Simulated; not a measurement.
# CH7GeNOSi at 3 levels of theory: results, times and hardware

CH7GeNOSi (SMILES [NH2][GeH]([SiH3])[CH]=O) has 12 atoms, and is taken here as neutral and with spin multiplicity 1. A run at the CCSD(T)/def2-SVP level (127 basis functions) took 9.9 s, on 2 threads of an Intel Xeon 6975P-C (Granite Rapids).

Neighbour distances include: Ge–Si 2.39 Å, Ge–N 1.83 Å, Ge–C 2.01 Å, C–O 1.20 Å. Single points, computed with an electronic-structure code. Each one ran with 2 threads of an Intel Xeon 6975P-C (Granite Rapids).

| Method | Basis | Energy (hartree) | Correlation energy (hartree) | Wall time | Notes |
| --- | --- | --- | --- | --- | --- |
| MP2 | def2-TZVPP (281 functions) | −2536.61005 | −0.98681 | 6.9 s | 17 frozen orbitals |
| CCSD(T) | def2-SVP (127 functions) | −2535.93312 | −0.88525 | 9.9 s | 17 frozen orbitals |

No cost ratio is given, since the runs differ in settings.

Another geometry was used too. Neighbour distances include: Ge–Si 2.36 Å, Ge–N 1.82 Å, Ge–C 2.00 Å, C–O 1.20 Å. Single point, run with an electronic-structure code. Settings: def2-SVP (127 functions); no search from other starts. r²SCAN-D4 took 1.1 s on 2 threads of an Intel Xeon 6975P-C (Granite Rapids). Result: energy −2538.15899 hartree, HOMO–LUMO gap 3.46 eV.

The CCSD(T)/def2-SVP run was launched with `dft run input.yaml --threads 2 --pin off --max-ram 5220MiB --events-out events.jsonl --progress --plain --runs-dir runs`.

Each time is the wall time of a single run on a host shared with other jobs, which makes it rough. The times of the program are those of a development build of December 2026. Unless noted, its times include a search for a lower state from other starts. The results hold for the settings shown, and need not be converged.
